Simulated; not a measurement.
What PBE and CCSD(T) cost for C2H6F

C2H6F (SMILES CC.[F-]) has 9 atoms, and is taken here with a charge of −1 and with spin multiplicity 1. A run at the CCSD(T)/def2-TZVPPD level (216 basis functions) finished in 33 s, on 4 threads of an Arm Neoverse V2.

Neighbour distances: C–C 1.52 Å, C–H 1.09 to 1.12 Å. No bond of normal length joins F and C2H6, which come within 1.81 Å. Single points, computed with an electronic-structure code. Hardware for each run: 4 threads of an Arm Neoverse V2.

Method     Basis                        Energy (hartree)  Correlation energy (hartree)  Wall time  Notes
BLYP-D4    def2-TZVPPD (216 functions)  −179.71857        –                             1.1 s
PBE-D4     def2-TZVPPD (216 functions)  −179.55497        –                             0.95 s
B97M-V     def2-TZVPPD (216 functions)  −179.72316        –                             3.7 s
r²SCAN-D4  def2-TZVPPD (216 functions)  −179.66479        –                             1.6 s
HF         STO-3G (21 functions)        −175.96785        –                             0.05 s
B3LYP-D4   def2-TZVPPD (216 functions)  −179.78410        –                             1.2 s
HSE06-D4   def2-TZVPPD (216 functions)  −179.55389        –                             1.2 s
ωB97M-V    def2-TZVPPD (216 functions)  −179.67677        –                             3.6 s
B2PLYP     def2-TZVPPD (216 functions)  −179.63094        –                             2.0 s      3 frozen orbitals
MP2        def2-QZVPPD (390 functions)  −179.44009        −0.70800                      8.0 s      3 frozen orbitals
CCSD(T)    def2-TZVPPD (216 functions)  −179.43595        −0.71120                      33 s       3 frozen orbitals

On like hardware and at like settings, ωB97M-V/def2-TZVPPD took about 3.4 times as long as BLYP-D4/def2-TZVPPD, B2PLYP/def2-TZVPPD about 2.0 times and CCSD(T)/def2-TZVPPD about 31 times. No ratio to BLYP-D4/def2-TZVPPD is drawn for MP2/def2-QZVPPD, since the runs differ in settings.

The CCSD(T)/def2-TZVPPD run was launched with:
    dft run in.yaml --threads 4 --pin off --events-out ev --progress --plain --max-ram 9574MiB

Times are wall-clock times, each measured once on a shared host, where other jobs can slow it. The times of the program are those of a development build of December 2026. Unless noted, its times include a search for a lower state from other starts. The results hold for the settings shown, and need not be converged.
